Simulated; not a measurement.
# C6H15FO3Zr: results and run times by method

C6H15FO3Zr (SMILES CC[O][Zr]([F])([O]CC)[O]CC) has 26 atoms, and is taken here as neutral and with spin multiplicity 3, which need not be its ground state. A run at the ωB97M-V/def2-mTZVPP level (318 basis functions) took 18 s, on one NVIDIA H100 GPU and 11 threads of an AMD EPYC 7R13 (Zen 3). Every run below took under a minute.

Neighbour distances include: Zr–F 1.93 Å, Zr–O 1.92 Å, C–O 1.39 Å, C–C 1.51 Å. Single points, run with an electronic-structure code. Settings: unrestricted; core potential. Each one ran with one NVIDIA H100 GPU and 11 threads of an AMD EPYC 7R13 (Zen 3).

| Method | Basis | Energy (hartree) | Wall time |
| --- | --- | --- | --- |
| B97 | def2-TZVPP (576 functions) | −610.31886 | 55 s |
| ωB97M-V | def2-mTZVPP (318 functions) | −610.13389 | 18 s |

No ratio is drawn from the two times, since the runs differ in settings.

The ωB97M-V/def2-mTZVPP run was launched with `dft run in.yaml --threads 11 --pin off --events-out ev --progress --plain --max-ram 174080MiB --backend cuda --devices 0, --max-vram 75GiB`.

Times are wall-clock times, each measured once on a shared host, where other jobs can slow it. The program was a development build of December 2026, and later builds may differ in speed. Unless noted, its times include a search for a lower state from other starts. Results belong to these settings; their convergence is not shown here.
